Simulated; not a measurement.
# What PBE and CCSD(T) cost for WO

WO has 2 atoms, and is taken here with a charge of +1 and with spin multiplicity 8, which need not be its ground state. A run at the CCSD(T)/def2-QZVPP level (138 basis functions) finished in 9.5 s, on one NVIDIA H100 GPU and 2 threads of an AMD EPYC 7R13 (Zen 3). Every run below took under a minute.

Neighbour distances: W–O 1.88 Å. Single points, computed with an electronic-structure code. Settings: unrestricted; core potential.

| Method | Basis | Energy (hartree) | Correlation energy (hartree) | Wall time | Hardware | Notes |
| --- | --- | --- | --- | --- | --- | --- |
| PBE | def2-SVP (46 functions) | −141.56150 | – | 3.4 s | 1 thread, Arm Neoverse V1 |  |
| r²SCAN | def2-SVP (46 functions) | −141.62488 | – | 4.2 s | 1 thread, Arm Neoverse V1 | also forces |
| HF | def2-SVP (46 functions) | −140.76601 | – | 0.66 s | 1 thread, Arm Neoverse V1 |  |
| B3LYP | def2-SVP (46 functions) | −141.62760 | – | 1.9 s | 1 thread, Arm Neoverse V1 |  |
| CAM-B3LYP | def2-SVP (46 functions) | −141.53112 | – | 2.3 s | 1 thread, Arm Neoverse V1 |  |
| HSE06 | def2-SVP (46 functions) | −141.53254 | – | 2.2 s | 1 thread, Arm Neoverse V1 |  |
| B2PLYP | def2-SVP (46 functions) | −141.35107 | – | 3.5 s | 1 thread, Arm Neoverse V1 | 5 frozen orbitals |
| MP2 | def2-SVP (46 functions) | −141.03373 | −0.26771 | 0.66 s | 1 thread, Arm Neoverse V1 | no frozen orbitals; no search from other starts |
| RPA@PBE | def2-SVP (46 functions) | −141.04913 | −0.30081 | 6.5 s | 1 thread, Arm Neoverse V1 | 5 frozen orbitals |
| CCSD(T) | def2-SVP (46 functions) | −140.93805 | −0.17203 | 7.5 s | 1 thread, Arm Neoverse V1 | 5 frozen orbitals; also forces |
| CCSD(T) | def2-QZVPP (138 functions) | −141.13318 | −0.25320 | 9.5 s | 1 × NVIDIA H100 + 2 threads, AMD EPYC 7R13 (Zen 3) | 5 frozen orbitals |
| CCSDT(Q) | def2-SVP (46 functions) | −140.93865 | −0.17263 | 31 s | 1 thread, Arm Neoverse V1 | 5 frozen orbitals |

No ratio to PBE/def2-SVP is drawn for the higher levels, because of different hardware or settings or searches for a lower state. CCSDT(Q)/def2-SVP lies 0.60 millihartree below CCSD(T)/def2-SVP.

The CCSD(T)/def2-QZVPP run was launched with `dft run in.yaml --threads 2 --pin off --events-out ev --progress --plain --max-ram 24576MiB --backend cuda --devices 0, --max-vram 18GiB`.

Times are wall-clock times, each measured once on a host shared with other jobs, which makes it rough. Other jobs may have used the GPU too. The program was a development build of December 2026, and later builds may differ in speed. Unless noted, its times include a search for a lower state from other starts. The results hold for the settings shown, and need not be converged.
